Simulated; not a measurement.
Timings for CH3Al2F: HF and r²SCAN

CH3Al2F has 7 atoms, and is taken here as neutral and with spin multiplicity 3, which need not be its ground state. A run at the r²SCAN-D4/def2-SVP level (79 basis functions) needed 5.7 s, on 1 thread of an Arm Neoverse V1. Every run below took under ten seconds.

Neighbour distances include: Al–Al 2.63 Å, Al–F 1.66 Å, Al–C 1.96 to 2.03 Å, Al–H 1.55 to 1.60 Å. Single points, run with an electronic-structure code. Settings: unrestricted. Each run used 1 thread of an Arm Neoverse V1.

Method     Basis                    Energy (hartree)  Wall time  Notes
r²SCAN-D4  def2-SVP (79 functions)  −624.17864        5.7 s      no search from other starts
HF         STO-3G (31 functions)    −615.08016        0.27 s

No cost ratio is given, since the runs differ in settings.

The r²SCAN-D4/def2-SVP run was launched with:
    dft run input.yaml --threads 1 --pin off --max-ram 2610MiB --events-out events.jsonl --progress --plain --runs-dir runs

Each time is the wall time of a single run on a host shared with other jobs, which makes it rough. The program was a development build of December 2026, and later builds may differ in speed. Unless noted, its times include a search for a lower state from other starts. Results belong to these settings; their convergence is not shown here.
